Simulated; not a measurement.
# C5H4BFO: results and run times by method

C5H4BFO (SMILES O=CC1=CBC(F)=C1) has 12 atoms, and is taken here as neutral and with spin multiplicity 1. A run at the r²SCAN-D4/def2-SVP level (132 basis functions) took 1.6 s, on 2 threads of an Intel Xeon 6975P-C (Granite Rapids). Every run below took under ten seconds.

Neighbour distances include: C–F 1.35 Å, C–O 1.20 Å, C–C 1.34 to 1.49 Å, B–C 1.57 to 1.58 Å. Single points, run with an electronic-structure code. Hardware for each run: 2 threads of an Intel Xeon 6975P-C (Granite Rapids).

| Method | Basis | Energy (hartree) | HOMO–LUMO gap (eV) | Wall time | Notes |
| --- | --- | --- | --- | --- | --- |
| r²SCAN-D4 | def2-SVP (132 functions) | −392.26041 | 1.30 | 1.6 s | no search from other starts |
| HF | STO-3G (44 functions) | −385.50245 | – | 0.20 s |  |

No ratio is drawn from the two times, since the runs differ in settings.

The r²SCAN-D4/def2-SVP run was launched with `dft run input.yaml --threads 2 --pin off --max-ram 5220MiB --events-out events.jsonl --progress --plain --runs-dir runs`.

Times are wall-clock times, each measured once on a shared host, where other jobs can slow it. The program was a development build of December 2026, and later builds may differ in speed. Unless noted, its times include a search for a lower state from other starts. Results belong to these settings; their convergence is not shown here.
